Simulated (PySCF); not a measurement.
# How long does PBE0 take for C5H5FO3?

C5H5FO3 (SMILES COC1=C(F)OC=CO1) has 14 atoms, and is taken here as neutral and with spin multiplicity 1. An NMR calculation at the PBE0/pcSseg-1 level (178 basis functions) took 23 s in PySCF, on 1 thread of an AMD EPYC 9R14 (Zen 4). Every run below took under five minutes.

Neighbour distances: C–F 1.34 Å, C–O 1.35 to 1.42 Å, C–C 1.32 to 1.33 Å, C–H 1.07 to 1.09 Å. NMR calculations with field gradients, run with PySCF 2.14.0 (with in-house routines). Settings: density fitting.
- revPBE (6-31++G**, 192 functions; also a triplet excitation): 97 s on 1 thread of an AMD EPYC 7571; mean C shielding 80.7 ppm, mean H shielding 27.26 ppm, HOMO–LUMO gap 3.26 eV
- PBE0 (pcSseg-1, 178 functions): 23 s on 1 thread of an AMD EPYC 9R14 (Zen 4); mean C shielding 63.6 ppm, mean H shielding 27.17 ppm, HOMO–LUMO gap 5.51 eV

No ratio is drawn from the two times, since the runs differ in hardware and settings.

Each time is the wall time of a single run on a host shared with other jobs, which makes it rough. Results belong to these settings; their convergence is not shown here.
